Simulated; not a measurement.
# The cost of calculations on In2N3

In2N3 has 5 atoms, and is taken here with a charge of −1 and with spin multiplicity 1. A run at the CCSD(T)/def2-TZVPPD level (223 basis functions) finished in 4.8 min, on 4 threads of an Arm Neoverse V1, building on an earlier run.

Neighbour distances: In–N 1.90 to 2.41 Å, N–N 1.20 Å. Single points, computed with an electronic-structure code. Settings: no search from other starts. Hardware for each run: 4 threads of an Arm Neoverse V1.

| Method | Basis | Energy (hartree) | Correlation energy (hartree) | HOMO–LUMO gap (eV) | Wall time | Notes |
| --- | --- | --- | --- | --- | --- | --- |
| PBE-D4 | def2-TZVPD (223 functions) | −544.36884 | – | 0.75 | 2.6 s | core potential; started from an earlier run; also forces |
| r²SCAN-D4 | def2-TZVPD (223 functions) | −544.56993 | – | 1.09 | 4.6 s | core potential; started from an earlier run |
| HF | STO-3G (69 functions) | −11526.56848 | – | 7.74 | 0.75 s |  |
| CAM-B3LYP-D4 | def2-TZVPD (223 functions) | −544.37963 | – | 3.86 | 4.4 s | core potential; started from an earlier run |
| PBE0-D4 | def2-TZVPD (223 functions) | −544.31291 | – | 2.14 | 3.7 s | core potential; started from an earlier run |
| r²SCAN0-D4 | def2-TZVPD (223 functions) | −544.44048 | – | 2.35 | 5.5 s | core potential; started from an earlier run |
| MP2 | def2-TZVPD (223 functions) | −542.89604 | −1.24915 | – | 27 s | 11 frozen orbitals; core potential; started from an earlier run |
| RPA@PBE | def2-TZVPD (223 functions) | −543.31911 | −1.76759 | – | 7.0 s | 11 frozen orbitals; core potential; started from an earlier run |
| CCSD(T) | def2-TZVPPD (223 functions) | −542.91395 | −1.26706 | – | 4.8 min | 11 frozen orbitals; core potential; started from an earlier run |

No ratio to PBE-D4/def2-TZVPD is drawn for the higher levels, since the runs differ in settings. The highest filled level lies above zero in at least one run, where the extra charge is then held only by the finite basis.

The CCSD(T)/def2-TZVPPD run was launched with `dft run in.yaml --threads 4 --pin off --events-out ev --progress --plain --max-ram 4787MiB`.

Times are wall-clock times, each measured once on a shared host, where other jobs can slow it. The times of the program are those of a development build of December 2026. The results hold for the settings shown, and need not be converged.
